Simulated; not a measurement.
# Timings for C2H8BSe: HF and r²SCAN

C2H8BSe has 12 atoms, and is taken here with a charge of +1 and with spin multiplicity 1. A run at the r²SCAN-D4/def2-SVP level (114 basis functions) needed 3.6 s, on 2 threads of an Intel Xeon at 2.5 GHz (Skylake/Cascade Lake). Every run below took under ten seconds.

Neighbour distances include: B–Se 1.97 Å, C–C 1.35 Å, Se–H 1.46 Å, C–H 1.08 Å. No bond of normal length joins C2H4 and BH4Se, which come within 2.61 Å. Single points, computed with an electronic-structure code. Each one ran with 2 threads of an Intel Xeon at 2.5 GHz (Skylake/Cascade Lake).

| Method | Basis | Energy (hartree) | Wall time | Notes |
| --- | --- | --- | --- | --- |
| r²SCAN-D4 | def2-SVP (114 functions) | −2506.59843 | 3.6 s | no search from other starts |
| HF | STO-3G (41 functions) | −2477.00788 | 0.62 s |  |

No cost ratio is given, since the runs differ in settings.

The r²SCAN-D4/def2-SVP run was launched with `dft run input.yaml --threads 2 --pin off --max-ram 4350MiB --events-out events.jsonl --progress --plain --runs-dir runs`.

Each time is the wall time of a single run on a host shared with other jobs, which makes it rough. The times of the program are those of a development build of December 2026. Unless noted, its times include a search for a lower state from other starts. The results hold for the settings shown, and need not be converged.
